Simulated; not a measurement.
# Timings for B2O3: HF and r²SCAN

B2O3 (SMILES B#[O+].O=B[O-]) has 5 atoms, and is taken here as neutral and with spin multiplicity 1. A run at the r²SCAN-D4/def2-SVP level (70 basis functions) needed 2.3 s, on 1 thread of an Arm Neoverse V1. Every run below took under ten seconds.

Neighbour distances: B–O 1.17 to 1.28 Å. No bond of normal length joins BO and BO2, which come within 1.81 Å. Single points, run with an electronic-structure code. Hardware for each run: 1 thread of an Arm Neoverse V1.
- r²SCAN-D4 (def2-SVP, 70 functions; no search from other starts): 2.3 s; energy −274.91378 hartree
- HF (STO-3G, 25 functions): 0.16 s; energy −270.08622 hartree

No ratio is drawn from the two times, since the runs differ in settings.

The r²SCAN-D4/def2-SVP run was launched with `dft run input.yaml --threads 1 --pin off --max-ram 2610MiB --events-out events.jsonl --progress --plain --runs-dir runs`.

Each time is the wall time of a single run on a host shared with other jobs, which makes it rough. The times of the program are those of a development build of December 2026. Unless noted, its times include a search for a lower state from other starts. The results hold for the settings shown, and need not be converged.
